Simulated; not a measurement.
# LaF3 at 9 levels of theory: results, times and hardware

LaF3 has 4 atoms, and is taken here as neutral and with spin multiplicity 5, which need not be its ground state. A run at the CCSD(T)/def2-TZVPP level (149 basis functions) took 2.9 min, on 4 threads of an Arm Neoverse V1, building on an earlier run. Every run below took under five minutes.

Neighbour distances: La–F 2.34 to 2.58 Å. Single points, computed with an electronic-structure code. Settings: unrestricted; no search from other starts; core potential; started from an earlier run. Each one ran with 4 threads of an Arm Neoverse V1.

| Method | Basis | Energy (hartree) | Correlation energy (hartree) | Wall time | Notes |
| --- | --- | --- | --- | --- | --- |
| LDA | def2-TZVP (133 functions) | −329.07323 | – | 3.0 s |  |
| PBE-D4 | def2-TZVP (133 functions) | −330.80839 | – | 6.5 s |  |
| r²SCAN-D4 | def2-TZVP (133 functions) | −330.95563 | – | 15 s |  |
| B3LYP-D4 | def2-TZVP (133 functions) | −331.06271 | – | 6.5 s |  |
| HSE06-D4 | def2-TZVP (133 functions) | −330.73921 | – | 7.0 s |  |
| PBE0-D4 | def2-TZVP (133 functions) | −330.75119 | – | 7.0 s |  |
| MP2 | def2-TZVP (133 functions) | −330.29803 | −0.85236 | 6.0 s | 3 frozen orbitals |
| RPA@PBE | def2-TZVP (133 functions) | −330.81482 | −1.55109 | 9.0 s | 3 frozen orbitals |
| CCSD(T) | def2-TZVPP (149 functions) | −330.39619 | −0.94638 | 2.9 min | 3 frozen orbitals |

No ratio to PBE-D4/def2-TZVP is drawn for the higher levels, because of different settings or a start from an earlier run.

The CCSD(T)/def2-TZVPP run was launched with `dft run in.yaml --threads 4 --pin off --events-out ev --progress --plain --max-ram 3916MiB`.

Times are wall-clock times, each measured once on a host shared with other jobs, which makes it rough. The times of the program are those of a development build of December 2026. The results hold for the settings shown, and need not be converged.
